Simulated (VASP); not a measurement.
# SiC (Moissanite) (P6_3mc) in VASP: notebook

Runs on SiC (Moissanite). Level: PBE. Tasks: elastic constants, relax method.

Program: VASP 6.6.1. These are calculated values, not measurements. Logs are shortened: lines on timing, memory, paths and dates and some standing lists are left out, and cuts for length are marked.

### 1 The crystal as given

Symmetry: P6_3mc, No. 186, hexagonal system. Conventional cell: a = 3.076 Å, b = 3.076 Å, c = 5.048 Å, α = 90.00°, β = 90.00°, γ = 120.00°. Si (site symmetry 3m) has 4 C at 1.87 to 1.94 Å as nearest neighbours. C (site symmetry 3m) is surrounded by 4 Si at 1.87 to 1.94 Å.

### 2 Elastic constants, PBE

INCAR reads:

```
PREC     = Accurate       # precision mode
ENCUT    = 600            # plane-wave cutoff, eV
EDIFF    = 1E-8           # SCF threshold, eV
ISMEAR   = 0              # smearing method
SIGMA    = 0.01           # smearing width, eV
LREAL    = F              # projectors in reciprocal space
LASPH    = T              # aspherical terms in the spheres
NELM     = 80             # most SCF steps
ALGO     = Normal         # electronic algorithm
ISIF     = 3              # what is computed and relaxed
LWAVE    = F              # write WAVECAR
LCHARG   = F              # write CHGCAR
GGA      = PE             # functional
NBANDS   = 16             # bands
IBRION   = 6              # ionic algorithm
NFREE    = 2            
POTIM    = 0.015          # step
NSW      = 1              # ionic steps
```

KPOINTS reads:

```
regular mesh
0
Gamma
  8 8 5
```

POSCAR reads:

```
SiC
1.0
    3.0760000000      0.0000000000      0.0000000000
   -1.5380000000      2.6638941420      0.0000000000
    0.0000000000      0.0000000000      5.0480000000
Si C
2 2
Direct
    0.6666666667      0.3333333333      0.5000000000
    0.3333333333      0.6666666667      0.0000000000
    0.6666666667      0.3333333333      0.8850000000
    0.3333333333      0.6666666667      0.3850000000
```

Potentials or basis: VASP PAW PBE potentials, release 64 (Si, C).

Started as:

```bash
$ cat potpaw_PBE.64/Si/POTCAR potpaw_PBE.64/C/POTCAR > POTCAR
$ mpirun -np 1 vasp_std > vasp.out
```

OUTCAR:

```text
PREC = Accurate
   ENCUT = 600
   EDIFF = 1E-8
   ISMEAR = 0
   LREAL = F
   LASPH = T
   NELM = 80
   ISIF = 3
   GGA = PE
   IBRION = 6
   NFREE = 2
   POTIM = 0.015
   NSW = 1

 ion  position               nearest neighbor table
   1  0.667  0.333  0.500-   4 1.87   4 1.87   4 1.87   3 1.94   2 3.09   2 3.09   2 3.09   2 3.09
                             2 3.09   2 3.09
   2  0.333  0.667  0.000-   3 1.87   3 1.87   3 1.87   4 1.94   1 3.09   1 3.09   1 3.09   1 3.09
                             1 3.09   1 3.09
   3  0.667  0.333  0.885-   2 1.87   2 1.87   2 1.87   1 1.94
   4  0.333  0.667  0.385-   1 1.87   1 1.87   1 1.87   2 1.94

  LATTYP: Found a hexagonal cell.
 ALAT       =     3.0760000000
 C/A-ratio  =     1.6410923277

  Lattice vectors:

 A1 = (   3.0760000000,   0.0000000000,   0.0000000000)
 A2 = (  -1.5380000000,   2.6638941420,   0.0000000000)
 A3 = (   0.0000000000,   0.0000000000,   5.0480000000)

Analysis of symmetry for initial positions (statically):
=====================================================================
 Subroutine PRICEL returns:
 Original cell was already a primitive cell.

 Routine SETGRP: Setting up the symmetry group for a
 hexagonal supercell.

 Subroutine GETGRP returns: Found 12 space group operations
 (whereof  6 operations were pure point group operations)
 out of a pool of 24 trial point group operations.

The static configuration has the point symmetry C_3v.
 The point group associated with its full space group is C_6v.

Analysis of symmetry for dynamics (positions and initial velocities):
=====================================================================
 Subroutine PRICEL returns:
 Original cell was already a primitive cell.

 Routine SETGRP: Setting up the symmetry group for a
 hexagonal supercell.

[... 373 lines left out ...]
      2      -3.8015      2.00000
      3      -0.3079      2.00000
      4       6.8674      2.00000
      5       6.8674      2.00000
      6       8.1548      2.00000
[... 433 lines left out ...]
      3       0.8404      2.00000
      4       1.5910      2.00000
      5       4.8988      2.00000
      6       5.6469      2.00000
[... 8 lines left out ...]
     15      19.5365      0.00000
     16      20.1540      0.00000

 [... further k-points ...]
[... 5 lines left out ...]
  --------------------------------------------------------------------------------------
  -------------------------------------------------------------------------------------
  Total        1.2426365      1.2426365      0.1760292     -0.0000000      0.0000000      0.0000000
  in kB       48.1317953     48.1317953      6.8182476     -0.0000000      0.0000000      0.0000000
  external PRESSURE =      34.3606127 kB  Pullay stress =       0.0000000 kB
[... 19 lines left out ...]
  FREE ENERGIE OF THE ION-ELECTRON SYSTEM (eV)
  ---------------------------------------------------
  free  energy   TOTEN  =       -30.0778507253 eV

  energy  without entropy=      -30.0778507253  energy(sigma->0) =      -30.07785073

 INTERNAL STRAIN TENSORS FROM STRAINED CELLS
 ============================================

 INTERNAL STRAIN TENSOR FOR ION    1 for displacements in x,y,z  (eV/Angst):
          X           Y           Z          XY          YZ          ZX
  --------------------------------------------------------------------------------
  x    -0.00000     0.00000     0.00000     9.25670    -0.00000    -5.68079
  y     9.28693    -9.31888     0.00000     0.00004    -6.42853     0.00001
  z    -5.30717    -5.31467     5.97424    -0.00004     0.00211    -0.00002

 INTERNAL STRAIN TENSORS FROM DISPLACED ATOMS
 ============================================

 INTERNAL STRAIN TENSOR FOR ION    1 for displacements in x,y,z  (eV/Angst):
          X           Y           Z          XY          YZ          ZX
  --------------------------------------------------------------------------------
  x    -0.00000    -0.00000     0.00000     9.27187     0.00000    -5.68667
  y     9.27187    -9.27187     0.00000     0.00000    -5.68667     0.00000
  z    -5.29108    -5.29108     6.67303     0.00000     0.00000     0.00000

 INTERNAL STRAIN TENSOR FOR ION    4 for displacements in x,y,z  (eV/Angst):
          X           Y           Z          XY          YZ          ZX
  --------------------------------------------------------------------------------
  x     0.00000     0.00000    -0.00000   -11.09465     0.00000     5.68748
  y   -11.09465    11.09465     0.00000     0.00000     5.68748     0.00000
  z     5.29192     5.29192    -6.67879    -0.00000    -0.00000     0.00000

 Eigenvectors and eigenvalues of the dynamical matrix
 ----------------------------------------------------

   1 f  =   24.818511 THz   155.939301 2PiTHz  827.856404 cm-1   102.641066 meV
             X         Y         Z           dx          dy          dz
      1.538000  0.887965  2.524000    -0.387011    0.000004   -0.000000
     -0.000000  1.775929  0.000000    -0.387011    0.000004   -0.000000
      1.538000  0.887965  4.467480     0.591796   -0.000005    0.000000
     -0.000000  1.775929  1.943480     0.591796   -0.000005   -0.000000
[... 71 lines left out ...]
  12 f/i=    0.000368 THz     0.002311 2PiTHz    0.012269 cm-1     0.001521 meV
             X         Y         Z           dx          dy          dz
      1.538000  0.887965  2.524000    -0.000000    0.000000   -0.591789
     -0.000000  1.775929  0.000000    -0.000000    0.000000   -0.591789
      1.538000  0.887965  4.467480    -0.000000    0.000000   -0.387022
     -0.000000  1.775929  1.943480    -0.000000    0.000000   -0.387022

--------------------------------------------------------------------------------------------------------

 ELASTIC MODULI CONTR FROM IONIC RELAXATION (kBar)
 Direction    XX          YY          ZZ          XY          YZ          ZX
 --------------------------------------------------------------------------------
 XX        -597.7041    298.4346    188.7836     -0.0000      0.0000     -0.0000
 YY         298.4346   -597.7041    188.7836     -0.0000     -0.0000      0.0000
 ZZ         188.7836    188.7836   -238.1748      0.0000      0.0000     -0.0000
 XY          -0.0000     -0.0000      0.0000   -448.0694     -0.0000      0.0000
 YZ           0.0000     -0.0000      0.0000     -0.0000   -118.1663     -0.0000
 ZX          -0.0000      0.0000     -0.0000      0.0000     -0.0000   -118.1663
 --------------------------------------------------------------------------------

 TOTAL ELASTIC MODULI (kBar)
 Direction    XX          YY          ZZ          XY          YZ          ZX
 --------------------------------------------------------------------------------
 XX        5188.0280   1179.2370    567.5812     -0.0000      0.0000     -0.0000
 YY        1179.2370   5188.0280    567.5812     -0.0000     -0.0000      0.0000
 ZZ         567.5812    567.5812   4956.1442      0.0000      0.0000     -0.0000
 XY          -0.0000     -0.0000      0.0000   2004.3955     -0.0000      0.0000
 YZ           0.0000     -0.0000      0.0000     -0.0000   1561.8063     -0.0000
 ZX          -0.0000      0.0000     -0.0000      0.0000     -0.0000   1561.8063
 --------------------------------------------------------------------------------
```

OSZICAR:

```text
N       E                     dE             d eps       ncg     rms          rms(c)
DAV:   1     0.292953261216E+02    0.29295E+02   -0.76710E+03   960   0.995E+02
DAV:   2    -0.310842539730E+02   -0.60380E+02   -0.55545E+02  1344   0.169E+02
DAV:   3    -0.337918325135E+02   -0.27076E+01   -0.26985E+01  1320   0.327E+01
DAV:   4    -0.338122825321E+02   -0.20450E-01   -0.20448E-01  1088   0.347E+00
[... 243 lines left out ...]
DAV:   4    -0.300778506546E+02    0.83121E-05   -0.37237E-04  1768   0.121E-01    0.270E-02
DAV:   5    -0.300778507616E+02   -0.10698E-06   -0.84197E-06  1696   0.238E-02    0.795E-03
DAV:   6    -0.300778507547E+02    0.68549E-08   -0.18496E-06  1656   0.967E-03    0.191E-03
DAV:   7    -0.300778507273E+02    0.27429E-07   -0.11482E-07  1632   0.303E-03    0.116E-03
DAV:   8    -0.300778507253E+02    0.20555E-08   -0.40800E-08  1488   0.133E-03
  21 F= -.30077851E+02 E0= -.30077851E+02  d E =-.255926E-56
```

stdout:

```text
POSCAR found type information on POSCAR SiC
 POSCAR found :  2 types and       4 ions
 scaLAPACK will be used
 LDA part: xc-table for (Slater+PW92), standard interpolation
 POSCAR, INCAR and KPOINTS ok, starting setup
 FFT: planning ... GRIDC
 FFT: planning ... GRID_SOFT
 FFT: planning ... GRID
 WAVECAR not read
 entering main loop
 Found     4 degrees of freedom:
 Adding 6 more for cell shape distortion
 Finite differences POTIM= 0.01500 DOF=  10
 bond charge predicted
 Finite differences progress:
 bond charge predicted
 Finite differences progress:
 bond charge predicted
 Finite differences progress:
 bond charge predicted
 Finite differences progress:
 bond charge predicted
 Finite differences progress:
 bond charge predicted
 Finite differences progress:
 bond charge predicted
 Finite differences progress:
 bond charge predicted
 Finite differences progress:
 bond charge predicted
 Finite differences progress:
 bond charge predicted
 Finite differences progress:
 bond charge predicted
 Finite differences progress:
 bond charge predicted
 Finite differences progress:
 bond charge predicted
 Finite differences progress:
 bond charge predicted
 Finite differences progress:
 bond charge predicted
 Finite differences progress:
 bond charge predicted
 Finite differences progress:
 bond charge predicted
 Finite differences progress:
 bond charge predicted
 Finite differences progress:
 bond charge predicted
 Finite differences progress:
 bond charge predicted
 Finite differences progress:
```

Wall time 6.7 min (1 thread of Intel Xeon 6975P-C (Granite Rapids), shared host); peak memory 0.34 GiB.

What came out:

```
Voigt bulk modulus                                      : 225 GPa
Highest phonon frequency at Γ, LO-TO splitting left out : 828 cm⁻¹
```

Phonon frequencies in cm⁻¹ (negative: imaginary):
```csv
q point,frequencies
"(0.000, 0.000, 0.000)",0 0 0 261 261 556 684 787 796 796 828 828
```

Elastic tensor in Voigt notation (GPa, in the Cartesian axes of the cell as first typed):
```
524 123  59   0   0   0
123 524  59   0   0   0
 59  59 496   0   0   0
  0   0   0 156   0   0
  0   0   0   0 156   0
  0   0   0   0   0 200
```

Clamped-ion elastic tensor (GPa):
```
584  93  41   0   0   0
 93 584  41   0   0   0
 41  41 520   0   0   0
  0   0   0 168   0   0
  0   0   0   0 168   0
  0   0   0   0   0 245
```

Note on the elastic constants: the pressures along x, y and z are 5.1, 5.1 and 0.26 GPa, from OUTCAR's first "in kB" line. That line isn't among those quoted here. By the convention of its IBRION = 6 tables, VASP leaves the pressure out of the nine constants of the upper-left block (C11, C12, …, C33). The slopes of stress against strain, which give the moduli and decide stability, include it. So each of those nine had the mean of the pressures along its two axes added, and the others, such as C44, are unchanged. For a stress that isn't hydrostatic this is approximate, and the constants may still be off by about 4.9 GPa. That makes C11 524 GPa in place of 519, and the Voigt bulk modulus 225 GPa in place of 222. The table in the OUTCAR excerpt is as VASP printed it.

Caveat: the cell is under stress, which shifts elastic constants.

(Part 1 of 2 ends here.)
